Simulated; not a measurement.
# GeH3O: results and run times by method

GeH3O (SMILES [GeH2].[OH-]) has 5 atoms, and is taken here with a charge of −1 and with spin multiplicity 1. A run at the B3LYP-D3(BJ)/cc-pVTZ level (115 basis functions) finished in 5.7 s, on 1 thread of an Intel Xeon at 2.7 GHz.

Neighbour distances: Ge–H 1.59 Å, O–H 0.96 Å. No bond of normal length joins GeH2 and HO, which come within 2.04 Å. Single points, computed with an electronic-structure code. Settings: cc-pVTZ (115 functions). Hardware for each run: 1 thread of an Intel Xeon at 2.7 GHz.

| Method | Energy (hartree) | Wall time |
| --- | --- | --- |
| RPBE-D4 | −2153.91391 | 4.8 s |
| SVWN5 | −2150.29433 | 3.3 s |
| B97M-V | −2153.58177 | 14 s |
| HF | −2151.89937 | 1.3 s |
| B3LYP-D3(BJ) | −2154.05677 | 5.7 s |
| r²SCANh-D4 | −2153.92974 | 12 s |
| ωB97X-V | −2153.76176 | 22 s |

No ratio to RPBE-D4 is drawn for the higher levels, because of searches for a lower state.

The B3LYP-D3(BJ) run was launched with `dft run job.yaml --threads 1 --pin off --max-ram 2610MiB --events-out events.jsonl --progress --plain --runs-dir runs`.

Each time is the wall time of a single run on a shared host, where other jobs can slow it. The times of the program are those of a development build of December 2026. Unless noted, its times include a search for a lower state from other starts. The results hold for the settings shown, and need not be converged.
